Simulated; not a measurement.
# CH6BGaTe: results and run times by method

CH6BGaTe has 10 atoms, and is taken here with a charge of +1 and with spin multiplicity 2. A run at the B2PLYP/def2-TZVP level (196 basis functions) finished in 44 s, on 4 threads of an Arm Neoverse V1. Every run below took under a minute.

Neighbour distances include: B–Te 2.13 Å, Ga–B 2.09 Å, B–C 1.57 Å, Te–H 1.66 Å. Single point with forces, run with an electronic-structure code. Settings: def2-TZVP (196 functions); unrestricted; core potential. B2PLYP (15 frozen orbitals) took 44 s on 4 threads of an Arm Neoverse V1. Result: energy −2258.50473 hartree.

Another geometry was used too. Neighbour distances include: B–Te 2.13 Å, Ga–B 2.10 Å, B–C 1.57 Å, Te–H 1.70 Å. The geometry need not be a minimum. Single point, run with an electronic-structure code. Settings: def2-mTZVP (128 functions); unrestricted; core potential. ωB97 took 25 s on 4 threads of an Arm Neoverse V1. Result: energy −2259.27770 hartree.

The B2PLYP/def2-TZVP run was launched with `dft run in.yaml --threads 4 --pin off --events-out ev --progress --plain --max-ram 10444MiB`.

Each time is the wall time of a single run on a shared host, where other jobs can slow it. The times of the program are those of a development build of December 2026. Unless noted, its times include a search for a lower state from other starts. Results belong to these settings; their convergence is not shown here.
